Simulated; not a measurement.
# What PBE and CCSD(T) cost for GeSi2H

GeSi2H has 4 atoms, and is taken here as neutral and with spin multiplicity 6, which need not be its ground state. A run at the CCSD(T)/cc-pVDZ level (68 basis functions) took 2.8 s, on 1 thread of an Arm Neoverse V2.

Neighbour distances: Ge–Si 2.36 Å, Ge–H 1.55 Å. Single points, computed with an electronic-structure code. Settings: unrestricted. Each run used 1 thread of an Arm Neoverse V2.

| Method | Basis | Energy (hartree) | Correlation energy (hartree) | Wall time | Notes |
| --- | --- | --- | --- | --- | --- |
| PBE | cc-pVDZ (68 functions) | −2655.72406 | – | 18 s |  |
| revPBE | cc-pVDZ (68 functions) | −2656.06023 | – | 17 s |  |
| r²SCAN | cc-pVDZ (68 functions) | −2656.26383 | – | 47 s |  |
| HF | cc-pVDZ (68 functions) | −2653.59140 | – | 8.5 s |  |
| B3LYP | cc-pVDZ (68 functions) | −2656.40206 | – | 11 s |  |
| PBE0 | cc-pVDZ (68 functions) | −2655.82552 | – | 12 s |  |
| ωB97M-V | cc-pVDZ (68 functions) | −2656.15835 | – | 36 s |  |
| B2PLYP | cc-pVDZ (68 functions) | −2655.64961 | – | 12 s | 24 frozen orbitals |
| MP2 | 6-31G* (75 functions) | −2653.46841 | −0.16861 | 16 s | 24 frozen orbitals |
| RPA@PBE | cc-pVDZ (68 functions) | −2653.95808 | −0.40714 | 27 s | 24 frozen orbitals |
| CCSD(T) | cc-pVDZ (68 functions) | −2653.83899 | −0.24759 | 2.8 s | 24 frozen orbitals; no search from other starts |

No ratio to PBE/cc-pVDZ is drawn for the higher levels, because of different settings or searches for a lower state. The T1 diagnostic reaches 0.070, so coupled cluster is less dependable here than usual.

The CCSD(T)/cc-pVDZ run was launched with `dft run in.yaml --threads 1 --pin off --events-out ev --progress --plain --max-ram 2393MiB`.

Times are wall-clock times, each measured once on a shared host, where other jobs can slow it. The times of the program are those of a development build of December 2026. Unless noted, its times include a search for a lower state from other starts. The results hold for the settings shown, and need not be converged.
